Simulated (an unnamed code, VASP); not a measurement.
# MgSe at 6 levels of theory: results, times and hardware

The system is a crystal of composition MgSe. A relaxation of cell and atoms at the B3LYP level (2 atoms, 4×4×4 k mesh) needed 46 s in the unnamed code, on one NVIDIA H100 GPU and 2 threads of an AMD EPYC 7R13 (Zen 3).

Starting cell: 2 atoms, space group Pm-3m, edges of 3.448 Å, angles of 90°, 20.49 Å³ per atom. Relaxations of cell and atoms, computed with the unnamed code. Settings: no spin polarisation.

| Method | Basis | k mesh | Relaxed volume (Å³/atom) | Gap (eV) | Wall time | Hardware |
| --- | --- | --- | --- | --- | --- | --- |
| r²SCAN | PAW, 500 eV | 6×6×6 | 20.17 | none | 4.8 s | 2 threads, Arm Neoverse V1 |
| B3LYP | PAW, 420 eV | 4×4×4 | 20.94 | 0.84 | 46 s | 1 × NVIDIA H100 + 2 threads, AMD EPYC 7R13 (Zen 3) |
| PBE0 | PAW, 420 eV | 4×4×4 | 20.22 | 1.00 | 63 s | 1 × NVIDIA H100 + 2 threads, AMD EPYC 7R13 (Zen 3) |
| PBEsol0 | PAW, 420 eV | 4×4×4 | 19.80 | 1.02 | 92 s | 1 × NVIDIA H100 + 2 threads, AMD EPYC 7R13 (Zen 3) |

No ratio to r²SCAN is drawn for B3LYP, PBE0 or PBEsol0, since the runs differ in hardware and settings.

Another cell: 2 atoms, space group Pm-3m, edges of 3.430 Å, angles of 90°, 20.17 Å³ per atom. Single points with fields on a grid, computed with VASP 6.6.1. Settings: no spin polarisation.

| Method | Basis | k mesh | Gap (eV) | Pressure (GPa) |
| --- | --- | --- | --- | --- |
| PBE | PAW (Mg, Se), 600 eV | 4×4×4 | none | 0.7 |
| r²SCAN | PAW (Mg, Se), 660 eV | 6×6×6 | none | −0.3 |
| HSE06 | PAW (Mg, Se), 520 eV | 4×4×4 | 0.45 | −0.2 |

Each step of the HSE06 run was launched with `mpirun -np 1 vasp_std > vasp.out`.

Each time is the wall time of a single run on a host shared with other jobs, which makes it rough. Other jobs may have used the GPU too. The times of the unnamed code are those of a development build of December 2026. Gaps are read on the k mesh, which can miss the band edges. The 4×4×4 mesh is coarse, and a denser one would cost more. The results hold for the settings shown, and need not be converged.
